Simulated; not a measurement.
# C2H6FNO2: results and run times by method

C2H6FNO2 (SMILES NC(O)(F)CO) has 12 atoms, and is taken here as neutral and with spin multiplicity 1. A run at the CCSD(T)/def2-TZVPP level (270 basis functions) took 5.6 min, on 4 threads of an Arm Neoverse V2. Every run below took under ten minutes.

Neighbour distances include: C–F 1.38 Å, C–O 1.37 to 1.40 Å, C–N 1.43 Å, C–C 1.52 Å. Single points, computed with an electronic-structure code. Hardware for each run: 4 threads of an Arm Neoverse V2.

| Method | Basis | Energy (hartree) | Correlation energy (hartree) | HOMO–LUMO gap (eV) | Dipole (D) | Wall time | Notes |
| --- | --- | --- | --- | --- | --- | --- | --- |
| LDA | def2-TZVPP (270 functions) | −382.17141 | – | 6.18 | – | 1.2 s |  |
| revPBE-D4 | def2-TZVPP (270 functions) | −384.94374 | – | 6.18 | – | 2.2 s |  |
| B97M-V | def2-TZVPP (270 functions) | −384.95154 | – | 6.86 | – | 9.0 s |  |
| r²SCAN-D4 | def2-TZVPP (270 functions) | −384.85582 | – | 7.20 | 1.15 | 4.9 s | also forces |
| HSE06-D4 | def2-TZVPP (270 functions) | −384.62290 | – | 7.80 | – | 3.2 s |  |
| PBE0-D4 | def2-TZVPP (270 functions) | −384.64131 | – | 8.58 | – | 3.0 s |  |
| r²SCANh-D4 | def2-TZVPP (270 functions) | −384.83477 | – | 8.03 | – | 4.6 s |  |
| B2PLYP | def2-TZVPP (270 functions) | −384.77969 | – | – | – | 6.5 s | 6 frozen orbitals |
| MP2 | def2-QZVPP (522 functions) | −384.41384 | −1.37959 | – | – | 28 s | 6 frozen orbitals |
| RPA@PBE | def2-TZVPP (270 functions) | −384.92377 | −1.97547 | – | – | 6.5 s | 6 frozen orbitals |
| CCSD(T) | def2-TZVPP (270 functions) | −384.36792 | −1.35095 | – | – | 5.6 min | 6 frozen orbitals |

At the same numerical settings on the same kind of machine, B2PLYP/def2-TZVPP took about 5.2 times as long as LDA/def2-TZVPP, RPA@PBE/def2-TZVPP about 5.2 times and CCSD(T)/def2-TZVPP about 270 times. No ratio to LDA/def2-TZVPP is drawn for r²SCAN-D4/def2-TZVPP or MP2/def2-QZVPP, since the runs differ in settings.

The CCSD(T)/def2-TZVPP run was launched with `dft run in.yaml --threads 4 --pin off --events-out ev --progress --plain --max-ram 10444MiB`.

Times are wall-clock times, each measured once on a shared host, where other jobs can slow it. The times of the program are those of a development build of December 2026. Unless noted, its times include a search for a lower state from other starts. The results hold for the settings shown, and need not be converged.
